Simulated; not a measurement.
# GeSi2N2H10 at 3 levels of theory: results, times and hardware

GeSi2N2H10 (SMILES N[SiH2][N]([SiH3])[GeH3]) has 15 atoms, and is taken here as neutral and with spin multiplicity 1. A run at the CCSD(T)/def2-SVP level (146 basis functions) took 69 s, on 2 threads of an Intel Xeon at 2.5 GHz (Skylake/Cascade Lake).

Neighbour distances include: Ge–N 1.87 Å, Si–N 1.73 to 1.75 Å, Ge–H 1.53 to 1.54 Å, Si–H 1.49 to 1.50 Å. Single points, run with an electronic-structure code. Each run used 2 threads of an Intel Xeon at 2.5 GHz (Skylake/Cascade Lake).
- MP2 (def2-TZVPP, 334 functions; 21 frozen orbitals): 35 s; energy −2769.05980 hartree, correlation energy −0.94496 hartree
- CCSD(T) (def2-SVP, 146 functions; 21 frozen orbitals): 69 s; energy −2768.36561 hartree, correlation energy −0.86257 hartree

No ratio is drawn from the two times, since the runs differ in settings.

Another geometry was used too. Neighbour distances include: Ge–N 1.83 Å, Si–N 1.72 to 1.74 Å, Ge–H 1.49 to 1.50 Å, Si–H 1.46 to 1.47 Å. Single point, run with an electronic-structure code. Settings: def2-SVP (146 functions); no search from other starts. r²SCAN-D4 took 6.0 s on 2 threads of an Intel Xeon at 2.5 GHz (Skylake/Cascade Lake). Result: energy −2770.91514 hartree, HOMO–LUMO gap 6.07 eV.

The CCSD(T)/def2-SVP run was launched with `dft run input.yaml --threads 2 --pin off --max-ram 5220MiB --events-out events.jsonl --progress --plain --runs-dir runs`.

Times are wall-clock times, each measured once on a host shared with other jobs, which makes it rough. The program was a development build of December 2026, and later builds may differ in speed. Unless noted, its times include a search for a lower state from other starts. The results hold for the settings shown, and need not be converged.
